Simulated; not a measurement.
# Timings for C5H12NO: HF and r²SCAN

C5H12NO (SMILES COC1CC([NH3+])C1) has 19 atoms, and is taken here with a charge of +1 and with spin multiplicity 1. A run at the r²SCAN-D4/def2-SVP level (158 basis functions) needed 2.2 s, on 4 threads of an Arm Neoverse V2.

Neighbour distances include: C–O 1.39 to 1.41 Å, C–N 1.50 Å, C–C 1.53 to 1.56 Å, N–H 1.03 Å. Single points, computed with an electronic-structure code. Hardware for each run: 4 threads of an Arm Neoverse V2.

| Method | Basis | Energy (hartree) | Wall time | Notes |
| --- | --- | --- | --- | --- |
| r²SCAN-D4 | def2-SVP (158 functions) | −327.01064 | 2.2 s | no search from other starts |
| HF | STO-3G (47 functions) | −321.43466 | 0.18 s |  |

No cost ratio is given, since the runs differ in settings.

The r²SCAN-D4/def2-SVP run was launched with `dft run input.yaml --threads 4 --pin off --max-ram 7830MiB --events-out events.jsonl --progress --plain --runs-dir runs`.

Times are wall-clock times, each measured once on a shared host, where other jobs can slow it. The times of the program are those of a development build of December 2026. Unless noted, its times include a search for a lower state from other starts. Results belong to these settings; their convergence is not shown here.
